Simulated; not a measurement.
Timings for SiPH2: r²SCAN, CCSD(T) and more

SiPH2 (SMILES [Si]=[PH2]) has 4 atoms, and is taken here as neutral and with spin multiplicity 2. A run at the CCSD(T)/def2-TZVPP level (112 basis functions) needed 45 s, on 1 thread of an Intel Xeon at 2.5 GHz (Skylake/Cascade Lake).

Neighbour distances: Si–P 2.25 Å, P–H 1.39 Å. Single points, computed with an electronic-structure code. Settings: unrestricted. Each run used 1 thread of an Intel Xeon at 2.5 GHz (Skylake/Cascade Lake).

Method     Basis                    Energy (hartree)  Wall time  Notes
r²SCAN-D4  def2-SVP (46 functions)  −631.70749        4.8 s      no search from other starts
HF         STO-3G (20 functions)    −623.58157        1.5 s

No cost ratio is given, since the runs differ in settings.

Neighbour distances at the start: Si–P 2.15 Å, P–H 1.36 to 1.38 Å. Geometry optimisation, run with an electronic-structure code. Settings: def2-TZVP (86 functions); unrestricted. PBE0 took 9.5 s on 1 thread of an Intel Xeon 6975P-C (Granite Rapids). Result: energy −631.73198 hartree, dipole 1.13 D.

Another geometry was used too. Neighbour distances: Si–P 2.17 Å, P–H 1.42 Å. Single point, computed with an electronic-structure code. Settings: def2-TZVPP (112 functions); unrestricted. CCSD(T) (10 frozen orbitals) took 45 s on 1 thread of an Intel Xeon at 2.5 GHz (Skylake/Cascade Lake). Result: energy −631.07375 hartree, correlation energy −0.28787 hartree.

The CCSD(T)/def2-TZVPP run was launched with:
    dft run input.yaml --threads 1 --pin off --max-ram 2610MiB --events-out events.jsonl --progress --plain --runs-dir runs

Times are wall-clock times, each measured once on a host shared with other jobs, which makes it rough. The times of the program are those of a development build of December 2026. Unless noted, its times include a search for a lower state from other starts. Results belong to these settings; their convergence is not shown here.
